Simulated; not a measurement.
# The cost of calculations on CH5CuO2

CH5CuO2 has 9 atoms, and is taken here with a charge of +1 and with spin multiplicity 2. A run at the r²SCAN50/def2-SVPD level (140 basis functions) needed 18 s, on 4 threads of an Arm Neoverse V2. Every run below took under a minute.

Neighbour distances: Cu–O 1.78 to 1.94 Å, C–O 1.39 Å, O–H 0.96 Å, C–H 1.10 Å. Single points, run with an electronic-structure code. Settings: def2-SVPD (140 functions). Each one ran with 4 threads of an Arm Neoverse V2.
- B97M-V (restricted open-shell): 38 s; energy −1831.05830 hartree
- r²SCAN50 (unrestricted): 18 s; energy −1831.18714 hartree

No ratio is drawn from the two times, since the runs differ in settings.

The r²SCAN50 run was launched with `dft run in.yaml --threads 4 --pin off --events-out ev --progress --plain --max-ram 10444MiB`.

Each time is the wall time of a single run on a shared host, where other jobs can slow it. The times of the program are those of a development build of December 2026. Unless noted, its times include a search for a lower state from other starts. The results hold for the settings shown, and need not be converged.
